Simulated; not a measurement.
CH4AlN: results and run times by method

CH4AlN has 7 atoms, and is taken here with a charge of +1 and with spin multiplicity 2. A run at the CCSD(T)/def2-TZVPP level (160 basis functions) needed 52 s, on 2 threads of an Arm Neoverse V1. Every run below took under a minute.

Neighbour distances: Al–N 1.75 Å, C–N 1.24 Å, Al–H 1.58 Å, C–H 1.10 Å. Single points, computed with an electronic-structure code. Settings: unrestricted. Hardware for each run: 2 threads of an Arm Neoverse V1.

Method     Basis                       Energy (hartree)  Correlation energy (hartree)  Wall time  Notes
PBE-D4     def2-TZVPP (160 functions)  −337.13175        –                             7.5 s
r²SCAN-D4  def2-TZVPP (160 functions)  −337.30856        –                             8.0 s
B3LYP-D4   def2-TZVPP (160 functions)  −337.42505        –                             5.0 s
PBE0-D4    def2-TZVPP (160 functions)  −337.16032        –                             4.2 s
ωB97M-V    def2-TZVPP (160 functions)  −337.32649        –                             14 s
B2PLYP     def2-TZVPP (160 functions)  −337.19379        –                             9.0 s      7 frozen orbitals
MP2        def2-QZVPP (304 functions)  −336.73538        −0.40468                      27 s       7 frozen orbitals
CCSD(T)    def2-TZVPP (160 functions)  −336.75648        −0.43755                      52 s       7 frozen orbitals

No ratio to PBE-D4/def2-TZVPP is drawn for the higher levels, because of different settings or searches for a lower state.

The CCSD(T)/def2-TZVPP run was launched with:
    dft run in.yaml --threads 2 --pin off --events-out ev --progress --plain --max-ram 4352MiB

Each time is the wall time of a single run on a shared host, where other jobs can slow it. The times of the program are those of a development build of December 2026. Unless noted, its times include a search for a lower state from other starts. The results hold for the settings shown, and need not be converged.
